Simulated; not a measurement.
# Si4H6: results and run times by method

Si4H6 has 10 atoms, and is taken here as neutral and with spin multiplicity 1. A run at the CCSD(T)/def2-TZVPP level (252 basis functions) took 3.8 min, on 4 threads of an Arm Neoverse V2, building on an earlier run.

Neighbour distances: Si–Si 2.17 to 2.38 Å, Si–H 1.50 to 1.51 Å. Single points, run with an electronic-structure code. Settings: no search from other starts. Hardware for each run: 4 threads of an Arm Neoverse V2.

| Method | Basis | Energy (hartree) | Correlation energy (hartree) | HOMO–LUMO gap (eV) | Dipole (D) | Wall time | Notes |
| --- | --- | --- | --- | --- | --- | --- | --- |
| PBE-D4 | def2-TZVP (184 functions) | −1160.97708 | – | 2.60 | – | 1.4 s | started from an earlier run |
| revPBE-D4 | def2-TZVP (184 functions) | −1161.36040 | – | 2.62 | – | 1.5 s | started from an earlier run |
| B97M-V | def2-TZVP (184 functions) | −1161.27364 | – | 2.87 | – | 7.0 s | started from an earlier run |
| r²SCAN-D4 | def2-TZVP (184 functions) | −1161.45856 | – | 2.86 | 0.38 | 3.4 s | started from an earlier run; also forces |
| HF | 6-31G (64 functions) | −1158.94532 | – | 8.28 | – | 0.25 s |  |
| CAM-B3LYP-D4 | def2-TZVP (184 functions) | −1161.57581 | – | 6.11 | – | 2.4 s | started from an earlier run |
| LC-ωPBE | def2-TZVP (184 functions) | −1161.17908 | – | 8.16 | – | 1.9 s | started from an earlier run |
| PBE0-D4 | def2-TZVP (184 functions) | −1161.08715 | – | 4.08 | – | 1.9 s | started from an earlier run |
| PBE-QIDH | def2-TZVP (184 functions) | −1160.71710 | – | – | – | 3.5 s | 20 frozen orbitals; started from an earlier run |
| MP2 | def2-TZVP (184 functions) | −1159.65019 | −0.45635 | – | – | 1.8 s | 20 frozen orbitals; started from an earlier run |
| RPA@PBE | def2-TZVP (184 functions) | −1160.01408 | −0.88547 | – | – | 3.0 s | 20 frozen orbitals; started from an earlier run |
| CCSD(T) | def2-TZVPP (252 functions) | −1159.76662 | −0.57175 | – | – | 3.8 min | 20 frozen orbitals; started from an earlier run |

No ratio to PBE-D4/def2-TZVP is drawn for the higher levels, because of different settings or a start from an earlier run.

The CCSD(T)/def2-TZVPP run was launched with `dft run in.yaml --threads 4 --pin off --events-out ev --progress --plain --max-ram 3916MiB`.

Times are wall-clock times, each measured once on a host shared with other jobs, which makes it rough. The program was a development build of December 2026, and later builds may differ in speed. The results hold for the settings shown, and need not be converged.
